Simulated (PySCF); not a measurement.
# C6H9Br at 2 levels of theory: results, times and hardware

C6H9Br (SMILES BrC1=CCCCC1) has 16 atoms, and is taken here as neutral and with spin multiplicity 1. An NMR calculation at the PBE0/cc-pVDZ level (156 basis functions) needed 34 s in PySCF, on 1 thread of an Arm Neoverse V1. Every run below took under a minute.

Neighbour distances: C–Br 1.92 Å, C–C 1.32 to 1.53 Å, C–H 1.08 to 1.10 Å. NMR calculations, computed with PySCF 2.14.0 (with in-house routines). Settings: density fitting. Hardware for each run: 1 thread of an Arm Neoverse V1.
- BHandHLYP (pcSseg-1, 188 functions; continuum solvent, methanol; also field gradients): 27 s; mean C shielding 118.3 ppm, mean H shielding 29.38 ppm, HOMO–LUMO gap 9.26 eV
- PBE0 (cc-pVDZ, 156 functions; continuum solvent, benzene): 34 s; mean C shielding 133.1 ppm, mean H shielding 29.28 ppm, HOMO–LUMO gap 7.20 eV

No cost ratio is given, since the runs differ in settings.

Each time is the wall time of a single run on a shared host, where other jobs can slow it. The results hold for the settings shown, and need not be converged.
